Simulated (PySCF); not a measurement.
# How long does PBE0 take for C4H8O3?

C4H8O3 (SMILES COC(C=O)OC) has 15 atoms, and is taken here as neutral and with spin multiplicity 1. An NMR calculation at the PBE0/pcSseg-1 level (159 basis functions) needed 42 s in PySCF, on 1 thread of an Intel Xeon at 2.5 GHz.

Neighbour distances: C–O 1.20 to 1.42 Å, C–C 1.53 Å, C–H 1.09 to 1.11 Å. NMR calculation, computed with PySCF 2.14.0 (with in-house routines). Settings: pcSseg-1 (159 functions); density fitting. PBE0 took 42 s on 1 thread of an Intel Xeon at 2.5 GHz. Result: mean C shielding 80.2 ppm, mean H shielding 27.27 ppm, HOMO–LUMO gap 6.15 eV.

Another geometry was used too. Neighbour distances: C–O 1.20 to 1.42 Å, C–C 1.52 Å, C–H 1.09 to 1.11 Å. NMR calculation, run with PySCF 2.14.0 (with in-house routines). Settings: pcSseg-1 (159 functions); density fitting. PBE took 27 s on 1 thread of an AMD EPYC 7B13 (Zen 3). Result: mean C shielding 75.8 ppm, mean H shielding 27.18 ppm, HOMO–LUMO gap 3.46 eV.

Each time is the wall time of a single run on a host shared with other jobs, which makes it rough. The results hold for the settings shown, and need not be converged.
